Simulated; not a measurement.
# C6H16Cl2GeN2: results and run times by method

C6H16Cl2GeN2 has 27 atoms, and is taken here with a charge of −1 and with spin multiplicity 2. A run at the PBE0-D4/def2-SVP level (260 basis functions) took 24 s, on 4 threads of an Arm Neoverse V1. Every run below took under five minutes.

Neighbour distances include: Ge–Cl 2.19 Å, Ge–N 1.83 Å, C–N 1.46 Å, C–C 1.53 Å. Single points, computed with an electronic-structure code. Settings: def2-SVP (260 functions); unrestricted; no search from other starts. Hardware for each run: 4 threads of an Arm Neoverse V1.

| Method | Energy (hartree) | Wall time | Notes |
| --- | --- | --- | --- |
| PBE-D4 | −3343.30573 | 15 s | started from an earlier run |
| B97M-V | −3343.78506 | 74 s | started from an earlier run |
| PBE0-D4 | −3343.48689 | 24 s |  |

No ratio to PBE-D4 is drawn for B97M-V or PBE0-D4, because of different settings or a start from an earlier run. The highest filled level lies above zero in at least one run, where the extra charge is then held only by the finite basis.

The PBE0-D4 run was launched with `dft run in.yaml --threads 4 --pin off --events-out ev --progress --plain --max-ram 6963MiB`.

Each time is the wall time of a single run on a shared host, where other jobs can slow it. The times of the program are those of a development build of December 2026. The results hold for the settings shown, and need not be converged.
